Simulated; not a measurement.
# C3H5NSe at 2 levels of theory: results, times and hardware

C3H5NSe (SMILES CC1N=C[Se]1) has 10 atoms, and is taken here as neutral and with spin multiplicity 3, which need not be its ground state. A run at the LC-ωPBE/6-31G* level (98 basis functions) took 2.0 s, on 4 threads of an AMD EPYC 9R45 (Zen 5).

Neighbour distances: C–Se 1.90 to 2.02 Å, C–N 1.27 to 1.45 Å, C–C 1.50 Å, C–H 1.09 Å. Single point, run with an electronic-structure code. Settings: 6-31G* (98 functions); unrestricted. LC-ωPBE took 2.0 s on 4 threads of an AMD EPYC 9R45 (Zen 5). Result: energy −2572.71834 hartree.

Another geometry was used too. Neighbour distances: C–Se 1.83 to 2.11 Å, C–N 1.23 Å, C–C 1.39 Å, C–H 0.77 to 1.31 Å. The geometry need not be a minimum. Single point with forces, computed with an electronic-structure code. Settings: 6-31G (73 functions); unrestricted. ωB97X took 7.0 s on 4 threads of an AMD EPYC 9R45 (Zen 5). Result: energy −2572.73598 hartree, dipole 0.70 D.

The LC-ωPBE/6-31G* run was launched with `dft run in.yaml --threads 4 --pin off --events-out ev --progress --plain --max-ram 10444MiB`.

Times are wall-clock times, each measured once on a shared host, where other jobs can slow it. The times of the program are those of a development build of December 2026. Unless noted, its times include a search for a lower state from other starts. Results belong to these settings; their convergence is not shown here.
